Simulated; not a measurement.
# Si2NH5F3: results and run times by method

Si2NH5F3 (SMILES F.F[SiH]=[NH+][SiH2]F) has 11 atoms, and is taken here with a charge of +1 and with spin multiplicity 1. A run at the r²SCAN-D4/def2-SVP level (117 basis functions) took 2.4 s, on 2 threads of an Arm Neoverse V1. Every run below took under ten seconds.

Neighbour distances include: Si–F 1.58 to 1.60 Å, Si–N 1.67 to 1.81 Å, Si–H 1.43 to 1.45 Å, F–H 0.94 Å. No bond of normal length joins Si2NH4F2 and HF, which come within 2.40 Å. Single points, computed with an electronic-structure code. Hardware for each run: 2 threads of an Arm Neoverse V1.
- r²SCAN-D4 (def2-SVP, 117 functions; no search from other starts): 2.4 s; energy −935.47675 hartree
- HF (STO-3G, 43 functions): 0.20 s; energy −921.84989 hartree

No cost ratio is given, since the runs differ in settings.

The r²SCAN-D4/def2-SVP run was launched with `dft run input.yaml --threads 2 --pin off --max-ram 4350MiB --events-out events.jsonl --progress --plain --runs-dir runs`.

Each time is the wall time of a single run on a host shared with other jobs, which makes it rough. The program was a development build of December 2026, and later builds may differ in speed. Unless noted, its times include a search for a lower state from other starts. Results belong to these settings; their convergence is not shown here.
